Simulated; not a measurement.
The cost of calculations on In9As8H24

In9As8H24 has 41 atoms, and is taken here with a charge of −1 and with spin multiplicity 1. A run at the RPA@PBE/def2-SVP level (610 basis functions) finished in 21 s, on one NVIDIA H100 GPU and 4 threads of an AMD EPYC 7R13 (Zen 3), building on an earlier run. Every run below took under a minute.

Neighbour distances: In–In 3.28 Å, In–As 2.60 to 2.80 Å, In–H 1.74 to 2.01 Å, As–H 1.53 to 1.55 Å. Single points, run with an electronic-structure code. Settings: core potential. Each run used one NVIDIA H100 GPU and 4 threads of an AMD EPYC 7R13 (Zen 3).

Method     Basis                       Energy (hartree)  Correlation energy (hartree)  HOMO–LUMO gap (eV)  Wall time  Notes
PBE-D4     def2-SVP (610 functions)    −19608.14310      –                             3.06                4.6 s      no search from other starts; density fitting; started from an earlier run
r²SCAN-D4  def2-SVP (610 functions)    −19611.43956      –                             3.46                7.5 s      no search from other starts; density fitting; started from an earlier run; also forces
PBE0-D4    def2-SVP (610 functions)    −19608.70613      –                             4.67                10 s       no search from other starts; density fitting; started from an earlier run; also forces
ωB97M-V    def2-mTZVP (684 functions)  −19611.41414      –                             –                   25 s       density fitting; also forces
B2PLYP     def2-SVP (610 functions)    −19605.16018      –                             –                   11 s       108 frozen orbitals; no search from other starts; density fitting; started from an earlier run
MP2        def2-SVP (610 functions)    −19591.35568      −2.83039                      –                   14 s       108 frozen orbitals; no search from other starts; started from an earlier run
RPA@PBE    def2-SVP (610 functions)    −19592.73993      −4.55862                      –                   21 s       108 frozen orbitals; no search from other starts; started from an earlier run

No ratio to PBE-D4/def2-SVP is drawn for the higher levels, because of different settings or a start from an earlier run. A busy host probably lengthened the run of ωB97M-V/def2-mTZVP.

The RPA@PBE/def2-SVP run was launched with:
    dft run in.yaml --threads 4 --pin off --events-out ev --progress --plain --max-ram 46080MiB --backend cuda --devices 0, --max-vram 37GiB

Each time is the wall time of a single run on a host shared with other jobs, which makes it rough. Other jobs may have used the GPU too. The times of the program are those of a development build of December 2026. Unless noted, its times include a search for a lower state from other starts. Results belong to these settings; their convergence is not shown here.
